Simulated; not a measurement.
SnNH2O: results and run times by method

SnNH2O (SMILES [O-][NH+]=[SnH]) has 5 atoms, and is taken here as neutral and with spin multiplicity 2. A run at the r²SCAN-D4/def2-SVP level (64 basis functions) finished in 1.1 s, on 1 thread of an AMD EPYC 9R45 (Zen 5). Every run below took under ten seconds.

Neighbour distances: Sn–N 2.13 Å, N–O 1.28 Å, Sn–H 1.83 Å, N–H 1.03 Å. Single points, computed with an electronic-structure code. Settings: unrestricted. Each one ran with 1 thread of an AMD EPYC 9R45 (Zen 5).

Method     Basis                    Energy (hartree)  Wall time  Notes
r²SCAN-D4  def2-SVP (64 functions)  −345.29620        1.1 s      no search from other starts; core potential
HF         STO-3G (39 functions)    −6091.96158       0.86 s

No ratio is drawn from the two times, since the runs differ in settings.

The r²SCAN-D4/def2-SVP run was launched with:
    dft run input.yaml --threads 1 --pin off --max-ram 2610MiB --events-out events.jsonl --progress --plain --runs-dir runs

Times are wall-clock times, each measured once on a host shared with other jobs, which makes it rough. The program was a development build of December 2026, and later builds may differ in speed. Unless noted, its times include a search for a lower state from other starts. Results belong to these settings; their convergence is not shown here.
